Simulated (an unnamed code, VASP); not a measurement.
# Cu21 at 2 levels of theory: results, times and hardware

The system is a slab of composition Cu21. A run at the r²SCAN level (21 atoms, 6×6×1 k mesh) finished in 17 s in the unnamed code, on one NVIDIA H100 GPU and 2 threads of an AMD EPYC 7R13 (Zen 3).

Cell: 21 atoms, edges of 6.627, 6.627 and 24.393 Å, angles of 90°, 90° and 120°. Single point with forces, computed with the unnamed code. Settings: plane waves to 500 eV with PAW (an earlier set); a 6×6×1 k mesh; no spin polarisation. r²SCAN took 17 s on one NVIDIA H100 GPU and 2 threads of an AMD EPYC 7R13 (Zen 3). Result: no gap, largest force 0.319 eV/Å.

Another structure of this composition: 21 atoms, edges of 3.615, 4.427 and 30.167 Å, angles of 90°, 90° and 65.9°. Single point with forces and stress, run with VASP 6.6.1. Settings: plane waves to 520 eV with PAW (Cu); a 12×10×1 k mesh; no spin polarisation; symmetry off; PBE on one NVIDIA H100 GPU and 1 MPI rank on an Intel Xeon Platinum 8481C (Sapphire Rapids). Result: no gap, largest force 0.040 eV/Å.

Times are wall-clock times, each measured once on a host shared with other jobs, which makes it rough. Other jobs may have used the GPU too. The unnamed code was a development build of December 2026, and later builds may differ in speed. Results belong to these settings; their convergence is not shown here.
